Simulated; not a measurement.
# The cost of calculations on C4B3

C4B3 has 7 atoms, and is taken here as neutral and with spin multiplicity 2. A run at the PBE0-D4/def2-TZVP level (217 basis functions) needed 12 s, on 4 threads of an Arm Neoverse V2, building on an earlier run. Every run below took under a minute.

Neighbour distances: C–C 1.29 to 1.34 Å, B–C 1.45 Å, B–B 1.57 Å. Single points, run with an electronic-structure code. Settings: def2-TZVP (217 functions); unrestricted; no search from other starts; started from an earlier run. Hardware for each run: 4 threads of an Arm Neoverse V2.

| Method | Energy (hartree) | Dipole (D) | Wall time | Notes |
| --- | --- | --- | --- | --- |
| PBE-D4 | −226.42548 | 0.17 | 3.6 s | also forces |
| r²SCAN-D4 | −226.58430 | – | 15 s |  |
| HF | −225.26623 | – | 5.5 s |  |
| CAM-B3LYP-D4 | −226.55591 | – | 11 s |  |
| PBE0-D4 | −226.41859 | – | 12 s |  |

No ratio to PBE-D4 is drawn for r²SCAN-D4, CAM-B3LYP-D4 or PBE0-D4, since the runs differ in settings. ⟨S²⟩ of the unrestricted determinant reaches 2.71, against 0.75 for a pure spin state.

The PBE0-D4 run was launched with `dft run in.yaml --threads 4 --pin off --events-out ev --progress --plain --max-ram 4787MiB`.

Times are wall-clock times, each measured once on a host shared with other jobs, which makes it rough. The program was a development build of December 2026, and later builds may differ in speed. Results belong to these settings; their convergence is not shown here.
